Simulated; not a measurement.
The cost of calculations on C3HBr2NO

C3HBr2NO (SMILES Brc1coc(Br)n1) has 8 atoms, and is taken here as neutral and with spin multiplicity 1. A run at the CCSD(T)/def2-SVP level (139 basis functions) finished in 1.8 min, on 2 threads of an Arm Neoverse N1.

Neighbour distances include: C–Br 1.86 to 1.87 Å, C–O 1.35 to 1.37 Å, C–N 1.29 to 1.38 Å, C–C 1.36 Å. Single points, run with an electronic-structure code. Each one ran with 2 threads of an Arm Neoverse N1.

Method   Basis                       Energy (hartree)  Correlation energy (hartree)  Wall time  Notes
MP2      def2-TZVPP (265 functions)  −5389.81871       −1.44238                      27 s       23 frozen orbitals
CCSD(T)  def2-SVP (139 functions)    −5388.69797       −1.23921                      1.8 min    23 frozen orbitals

No cost ratio is given, since the runs differ in settings.

Another geometry was used too. Neighbour distances include: C–Br 1.84 to 1.86 Å, C–O 1.34 to 1.35 Å, C–N 1.29 to 1.36 Å, C–C 1.36 Å. Single point, run with an electronic-structure code. Settings: def2-SVP (139 functions); no search from other starts. r²SCAN-D4 took 6.9 s on 2 threads of an Arm Neoverse N1. Result: energy −5392.22558 hartree, HOMO–LUMO gap 4.75 eV.

The CCSD(T)/def2-SVP run was launched with:
    dft run input.yaml --threads 2 --pin off --max-ram 5220MiB --events-out events.jsonl --progress --plain --runs-dir runs

Times are wall-clock times, each measured once on a shared host, where other jobs can slow it. The times of the program are those of a development build of December 2026. Unless noted, its times include a search for a lower state from other starts. Results belong to these settings; their convergence is not shown here.
